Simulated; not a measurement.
# Timings for AlN2H9: PBE, CCSD(T) and more

AlN2H9 has 12 atoms, and is taken here as neutral and with spin multiplicity 1. A run at the CCSD(T)/def2-TZVPP level (230 basis functions) took 3.4 min, on 4 threads of an Arm Neoverse V2, building on an earlier run.

Neighbour distances: Al–N 2.19 Å, Al–H 1.64 Å, N–H 1.03 Å. Single points, run with an electronic-structure code. Settings: no search from other starts; started from an earlier run. Each one ran with 4 threads of an Arm Neoverse V2.

| Method | Basis | Energy (hartree) | Correlation energy (hartree) | HOMO–LUMO gap (eV) | Wall time | Notes |
| --- | --- | --- | --- | --- | --- | --- |
| PBE-D4 | def2-TZVP (153 functions) | −357.13946 | – | 5.09 | 0.90 s |  |
| revPBE-D4 | def2-TZVP (153 functions) | −357.35344 | – | 5.13 | 0.90 s |  |
| r²SCAN-D4 | def2-TZVP (153 functions) | −357.33131 | – | 6.10 | 1.9 s |  |
| HF | def2-TZVP (153 functions) | −356.13048 | – | 12.89 | 0.45 s |  |
| BHLYP-D4 | def2-TZVP (153 functions) | −357.36081 | – | 8.98 | 1.1 s |  |
| PBE0-D4 | def2-TZVP (153 functions) | −357.17791 | – | 7.16 | 1.1 s |  |
| r²SCANh-D4 | def2-TZVP (153 functions) | −357.32392 | – | 6.79 | 2.1 s |  |
| MP2 | def2-TZVP (153 functions) | −356.68300 | −0.55251 | – | 0.65 s | 7 frozen orbitals |
| RPA@PBE | def2-TZVP (153 functions) | −357.05120 | −0.95661 | – | 1.6 s | 7 frozen orbitals |
| CCSD(T) | def2-TZVPP (230 functions) | −356.78018 | −0.64435 | – | 3.4 min | 7 frozen orbitals |

No ratio to PBE-D4/def2-TZVP is drawn for the higher levels, because of different settings or a start from an earlier run.

The CCSD(T)/def2-TZVPP run was launched with `dft run in.yaml --threads 4 --pin off --events-out ev --progress --plain --max-ram 3916MiB`.

Each time is the wall time of a single run on a host shared with other jobs, which makes it rough. The program was a development build of December 2026, and later builds may differ in speed. Results belong to these settings; their convergence is not shown here.
